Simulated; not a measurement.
# Al2H at 2 levels of theory: results, times and hardware

The system is a crystal of composition Al2H. A relaxation of cell and atoms at the r²SCAN level (3 atoms, 10×10×6 k mesh) finished in 50 s, on 1 thread of an Intel Xeon at 2.7 GHz. Every run below took under a minute.

Starting cell: 3 atoms, space group C2/m, edges of 2.318, 2.318 and 3.868 Å, angles of 96°, 96° and 67.1°, 6.33 Å³ per atom. Relaxation of cell and atoms, run with an electronic-structure code. Settings: plane waves to 500 eV with PAW; a 10×10×6 k mesh; no spin polarisation. r²SCAN took 50 s on 1 thread of an Intel Xeon at 2.7 GHz. Result: relaxed volume 11.38 Å³/atom, no gap.

Starting cell: 3 atoms, space group C2/m, edges of 2.299, 2.299 and 3.848 Å, angles of 96.1°, 96.1° and 67.4°, 6.21 Å³ per atom. Relaxation of cell and atoms, computed with an electronic-structure code. Settings: plane waves to 420 eV with PAW; a 10×10×6 k mesh; no spin polarisation. PBEsol took 41 s on 1 thread of an Arm Neoverse V2. Result: relaxed volume 11.67 Å³/atom, no gap.

The r²SCAN run was launched with `dft run input.yaml --threads 1 --pin off --max-ram 2560MiB --backend cpu --events-out ev --progress --plain --runs-dir out`.

Times are wall-clock times, each measured once on a host shared with other jobs, which makes it rough. The program was a development build of December 2026, and later builds may differ in speed. Results belong to these settings; their convergence is not shown here.
